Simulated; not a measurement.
# C2H8O3SSi: results and run times by method

C2H8O3SSi (SMILES CCS[Si](O)(O)O) has 15 atoms, and is taken here as neutral and with spin multiplicity 1. A run at the CCSD(T)/def2-TZVPP level (351 basis functions) needed 23 s, on one NVIDIA H100 GPU and 2 threads of an AMD EPYC 7R13 (Zen 3). Every run below took under a minute.

Neighbour distances include: Si–S 2.11 Å, C–S 1.83 Å, Si–O 1.63 to 1.64 Å, C–C 1.51 Å. Single points, computed with an electronic-structure code. Each run used one NVIDIA H100 GPU and 2 threads of an AMD EPYC 7R13 (Zen 3).

| Method | Basis | Energy (hartree) | Correlation energy (hartree) | HOMO–LUMO gap (eV) | Dipole (D) | Wall time | Notes |
| --- | --- | --- | --- | --- | --- | --- | --- |
| PBE-D4 | def2-TZVPP (351 functions) | −994.08484 | – | 5.31 | 0.66 | 17 s | also forces |
| r²SCAN-D4 | def2-TZVPP (351 functions) | −994.54193 | – | 5.94 | 0.72 | 15 s | also forces |
| B3LYP-D4 | def2-TZVPP (351 functions) | −994.80873 | – | 6.89 | 0.63 | 15 s | also forces |
| PBE0-D4 | def2-TZVPP (351 functions) | −994.15986 | – | 7.48 | – | 16 s |  |
| ωB97X-V | def2-TZVPP (351 functions) | −994.54227 | – | 11.78 | – | 15 s |  |
| B2PLYP | def2-TZVPP (351 functions) | −994.28245 | – | – | – | 20 s | 15 frozen orbitals |
| MP2 | def2-QZVPP (665 functions) | −993.32056 | −1.47119 | – | – | 17 s | 15 frozen orbitals |
| CCSD(T) | def2-TZVPP (351 functions) | −993.27727 | −1.46339 | – | – | 23 s | 15 frozen orbitals |

No ratio to PBE-D4/def2-TZVPP is drawn for the higher levels, because of different settings or a GPU on a shared host. A busy host probably lengthened these runs.

The CCSD(T)/def2-TZVPP run was launched with `dft run in.yaml --threads 2 --pin off --events-out ev --progress --plain --max-ram 32768MiB --backend cuda --devices 0, --max-vram 18GiB`.

Each time is the wall time of a single run on a host shared with other jobs, which makes it rough. Other jobs may have used the GPU too. The times of the program are those of a development build of December 2026. Unless noted, its times include a search for a lower state from other starts. Results belong to these settings; their convergence is not shown here.
